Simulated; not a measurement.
The cost of calculations on MgSiH2Cl

MgSiH2Cl has 5 atoms, and is taken here as neutral and with spin multiplicity 2. A geometry optimisation at the PBE0-D4/def2-TZVP level (118 basis functions) needed 62 s, on 2 threads of an Arm Neoverse V1.

Neighbour distances at the start: Si–Cl 2.31 Å, Mg–Cl 2.46 Å, Si–H 1.53 Å. Geometry optimisation, computed with an electronic-structure code. Settings: def2-TZVP (118 functions); unrestricted. PBE0-D4 took 62 s on 2 threads of an Arm Neoverse V1. Result: energy −950.62965 hartree, dipole 1.78 D.

Neighbour distances at the start: Si–Cl 2.50 Å, Mg–Cl 2.19 Å, Si–H 1.49 Å. Geometry optimisation, computed with an electronic-structure code. Settings: def2-SVP (64 functions); unrestricted. PBE-D4 took 34 s on 2 threads of an Arm Neoverse V1. Result: energy −950.18438 hartree, dipole 3.18 D.

The PBE0-D4/def2-TZVP run was launched with:
    dft run in.yaml --threads 2 --pin off --events-out ev --progress --plain --max-ram 4352MiB

Times are wall-clock times, each measured once on a shared host, where other jobs can slow it. The program was a development build of December 2026, and later builds may differ in speed. Unless noted, its times include a search for a lower state from other starts. Results belong to these settings; their convergence is not shown here.
